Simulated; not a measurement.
# The cost of calculations on C32F16MnN9

C32F16MnN9 has 58 atoms, and is taken here as neutral and with spin multiplicity 3, which need not be its ground state. A run at the B3LYP-D4/def2-SVP level (829 basis functions) took 35 s, on one NVIDIA H100 GPU and 4 threads of an AMD EPYC 7R13 (Zen 3), building on an earlier run. Every run below took under a minute.

Neighbour distances: Mn–N 1.49 to 1.99 Å, C–F 1.33 Å, C–N 1.31 to 1.39 Å, C–C 1.40 to 1.46 Å. Single points, run with an electronic-structure code. Settings: unrestricted; no search from other starts. Hardware for each run: one NVIDIA H100 GPU and 4 threads of an AMD EPYC 7R13 (Zen 3).

| Method | Basis | Energy (hartree) | Wall time | Notes |
| --- | --- | --- | --- | --- |
| LDA | def2-SVP (829 functions) | −4431.05576 | 25 s | density fitting; started from an earlier run |
| PBE-D4 | def2-SVP (829 functions) | −4454.57865 | 25 s | density fitting; started from an earlier run |
| r²SCAN-D4 | def2-SVP (829 functions) | −4456.50848 | 28 s | density fitting; started from an earlier run |
| HF | STO-3G (303 functions) | −4387.07776 | 11 s |  |
| B3LYP-D4 | def2-SVP (829 functions) | −4458.16187 | 35 s | density fitting; started from an earlier run |
| PBE0-D4 | def2-SVP (829 functions) | −4454.46819 | 48 s | density fitting; started from an earlier run |

No ratio to PBE-D4/def2-SVP is drawn for r²SCAN-D4/def2-SVP, B3LYP-D4/def2-SVP or PBE0-D4/def2-SVP, because of a start from an earlier run. ⟨S²⟩ of the unrestricted determinant reaches 8.87, against 2.00 for a pure spin state.

The B3LYP-D4/def2-SVP run was launched with `dft run in.yaml --threads 4 --pin off --events-out ev --progress --plain --max-ram 46080MiB --backend cuda --devices 0, --max-vram 37GiB`.

Each time is the wall time of a single run on a host shared with other jobs, which makes it rough. Other jobs may have used the GPU too. The times of the program are those of a development build of December 2026. The results hold for the settings shown, and need not be converged.
